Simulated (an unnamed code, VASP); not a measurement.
CaSiI6 at 2 levels of theory: results, times and hardware

The system is a crystal of composition CaSiI6. A relaxation of cell and atoms at the r²SCAN+rVV10 level (8 atoms, 4×4×4 k mesh) needed 68 s in the unnamed code, on 4 threads of an Arm Neoverse V1.

Starting cell: 8 atoms, space group R-3m, edges of 7.813 Å, angles of 110.5°, 44.07 Å³ per atom. Relaxation of cell and atoms, computed with the unnamed code. Settings: plane waves to 500 eV with PAW; a 4×4×4 k mesh; no spin polarisation. r²SCAN+rVV10 took 68 s on 4 threads of an Arm Neoverse V1. Result: relaxed volume 44.62 Å³/atom, gap 0.31 eV.

The cell is the same as at the start above. Single point with forces, stress and fields on a grid, computed with VASP 6.6.1. Settings: plane waves to 520 eV with PAW (Ca_sv, I, Si); a 4×4×4 k mesh; no spin polarisation; PBEsol with 1 MPI rank on an Intel Xeon Platinum 8488C (Sapphire Rapids). Result: gap 0.03 eV, pressure 0.0 GPa, largest force 0.012 eV/Å.

The r²SCAN+rVV10 run was launched with:
    dft run input.yaml --threads 4 --pin off --max-ram 4608MiB --backend cpu --events-out ev --progress --plain --runs-dir out

Each time is the wall time of a single run on a host shared with other jobs, which makes it rough. The times of the unnamed code are those of a development build of December 2026. Gaps are read on the k mesh, which can miss the band edges. Results belong to these settings; their convergence is not shown here.
